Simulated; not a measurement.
# Timings for ZnO7: PBE and r²SCAN

The system is a crystal of composition ZnO7. A run at the r²SCAN level (8 atoms, 12×12×2 k mesh) needed 1.7 min, on 1 thread of an Intel Xeon at 2.7 GHz. Every run below took under five minutes.

Cell: 8 atoms, space group P-6m2, edges of 3.307, 3.307 and 17.483 Å, angles of 90°, 90° and 120°, 20.69 Å³ per atom. Single points with forces, stress and populations, computed with an electronic-structure code. Settings: spin-polarised.
- PBE (plane waves to 420 eV with PAW; 6×6×2 mesh): 7.2 s on 4 threads of an Intel Xeon at 2.7 GHz; gap 0.35 eV, pressure 0.0 GPa, largest force 0.026 eV/Å, net moment 5.98 μB
- r²SCAN (plane waves to 500 eV with PAW; 12×12×2 mesh): 1.7 min on 1 thread of an Intel Xeon at 2.7 GHz; gap 0.50 eV, pressure −2.1 GPa, largest force 0.898 eV/Å, net moment 6.00 μB

No cost ratio is given, since the runs differ in hardware and settings.

The r²SCAN run was launched with `dft run input.yaml --threads 1 --pin off --max-ram 2560MiB --backend cpu --events-out ev --progress --plain --runs-dir out`.

Times are wall-clock times, each measured once on a shared host, where other jobs can slow it. The program was a development build of December 2026, and later builds may differ in speed. With spin, its times can include a search for a lower state. Gaps are read on the k mesh, which can miss the band edges. Some runs may not have reached the lowest state. Results belong to these settings; their convergence is not shown here.
